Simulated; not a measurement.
The cost of calculations on BGeH3F2

BGeH3F2 has 7 atoms, and is taken here as neutral and with spin multiplicity 1. A run at the r²SCAN-D4/def2-SVP level (89 basis functions) needed 1.6 s, on 2 threads of an AMD EPYC 7R43 (Zen 3). Every run below took under ten seconds.

Neighbour distances: Ge–F 1.81 Å, B–H 1.17 Å. No bond of normal length joins BH3 and GeF2, which come within 2.68 Å. Single points, computed with an electronic-structure code. Hardware for each run: 2 threads of an AMD EPYC 7R43 (Zen 3).

Method     Basis                    Energy (hartree)  HOMO–LUMO gap (eV)  Wall time  Notes
r²SCAN-D4  def2-SVP (89 functions)  −2302.81110       4.39                1.6 s      no search from other starts
HF         STO-3G (36 functions)    −2273.88972       –                   0.22 s

No cost ratio is given, since the runs differ in settings.

The r²SCAN-D4/def2-SVP run was launched with:
    dft run input.yaml --threads 2 --pin off --max-ram 4350MiB --events-out events.jsonl --progress --plain --runs-dir runs

Each time is the wall time of a single run on a shared host, where other jobs can slow it. The program was a development build of December 2026, and later builds may differ in speed. Unless noted, its times include a search for a lower state from other starts. The results hold for the settings shown, and need not be converged.
